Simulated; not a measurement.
# The cost of calculations on SiSeOClF

SiSeOClF (SMILES O=[Si](F)[Se]Cl) has 5 atoms, and is taken here as neutral and with spin multiplicity 1. A run at the CCSD(T)/def2-SVP level (96 basis functions) needed 7.8 s, on 1 thread of an Intel Xeon 6975P-C (Granite Rapids).

Neighbour distances: Se–Cl 2.21 Å, Si–Se 2.25 Å, Si–F 1.61 Å, Si–O 1.52 Å. Single points, run with an electronic-structure code. Each one ran with 1 thread of an Intel Xeon 6975P-C (Granite Rapids).

| Method | Basis | Energy (hartree) | Correlation energy (hartree) | HOMO–LUMO gap (eV) | Dipole (D) | Wall time | Notes |
| --- | --- | --- | --- | --- | --- | --- | --- |
| PBE0 | def2-TZVPD (226 functions) | −3325.78887 | – | 4.73 | 3.53 | 11 s | also forces |
| MP2 | def2-TZVPP (194 functions) | −3323.81793 | −1.04920 | – | – | 5.4 s | 21 frozen orbitals |
| CCSD(T) | def2-SVP (96 functions) | −3322.82424 | −0.86113 | – | – | 7.8 s | 21 frozen orbitals |

No ratio to PBE0/def2-TZVPD is drawn for MP2/def2-TZVPP or CCSD(T)/def2-SVP, since the runs differ in settings.

Another geometry was used too. Neighbour distances: Se–Cl 2.14 Å, Si–Se 2.24 Å, Si–F 1.59 Å, Si–O 1.50 Å. Single point, run with an electronic-structure code. Settings: def2-SVP (96 functions); no search from other starts. r²SCAN-D4 took 2.0 s on 1 thread of an Intel Xeon 6975P-C (Granite Rapids). Result: energy −3325.59072 hartree, HOMO–LUMO gap 3.20 eV.

The CCSD(T)/def2-SVP run was launched with `dft run input.yaml --threads 1 --pin off --max-ram 2610MiB --events-out events.jsonl --progress --plain --runs-dir runs`.

Each time is the wall time of a single run on a host shared with other jobs, which makes it rough. The times of the program are those of a development build of December 2026. Unless noted, its times include a search for a lower state from other starts. The results hold for the settings shown, and need not be converged.
